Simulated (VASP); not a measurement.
# Timings for Os3O2: PBE and r²SCAN

The system is a crystal of composition Os3O2. A run at the r²SCAN level (5 atoms, 12×12×6 k mesh) took 17 min in VASP, with 1 MPI rank on an Intel Xeon.

Cell: 5 atoms, space group P-3m1, edges of 4.044, 4.044 and 7.751 Å, angles of 90°, 90° and 120°, 21.96 Å³ per atom. Single points with forces and stress, run with VASP 6.6.1. Settings: a 12×12×6 k mesh; no spin polarisation.

| Method | Basis | Gap (eV) | Pressure (GPa) | Largest force (eV/Å) | Wall time | Hardware | Notes |
| --- | --- | --- | --- | --- | --- | --- | --- |
| PBE | PAW (O, Os), 520 eV | none | 1.1 | 0.967 | 6.3 min | 1 MPI rank, AMD EPYC (Zen 4) | also fields on a grid |
| r²SCAN | PAW (O, Os), 660 eV | none | −2.5 | 0.349 | 17 min | 1 MPI rank, Intel Xeon |  |

No ratio is drawn from the two times, since the runs differ in hardware and settings. The time of r²SCAN includes a first step with PBE, which took 5.4 min.

Each step of the r²SCAN run was launched with `mpirun -np 1 vasp_std > vasp.out`.

Each time is the wall time of a single run on a shared host, where other jobs can slow it. The results hold for the settings shown, and need not be converged.
